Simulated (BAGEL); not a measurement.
# How long does B3LYP take for CH4B2ClF?

CH4B2ClF (SMILES FBCBCl) has 9 atoms, and is taken here as neutral and with spin multiplicity 1. A run at the B3LYP/6-31G* level (82 basis functions) finished in 30 s in BAGEL, on 1 thread of an Arm Neoverse V1. Every run below took under a minute.

Neighbour distances include: B–Cl 1.69 Å, B–F 1.71 Å, B–C 1.58 Å, C–H 1.09 Å. The geometry need not be a minimum. Single points, computed with BAGEL 1.2.2. Settings: 6-31G* (82 functions); density fitting with qzvpp-jkfit. Each one ran with 1 thread of an Arm Neoverse V1.

| Method | Energy (hartree) | HOMO–LUMO gap (eV) | Dipole (D) | Wall time |
| --- | --- | --- | --- | --- |
| HF | −648.51674 | 13.65 | 2.71 | 1.5 s |
| B3LYP | −650.28622 | 6.15 | 2.38 | 30 s |

No ratio is drawn from the two times, because of a very short run.

The B3LYP run was launched with `BAGEL_NUM_THREADS=1 BAGEL input.json > input.out`.

Times are wall-clock times, each measured once on a host shared with other jobs, which makes it rough. Results belong to these settings; their convergence is not shown here.
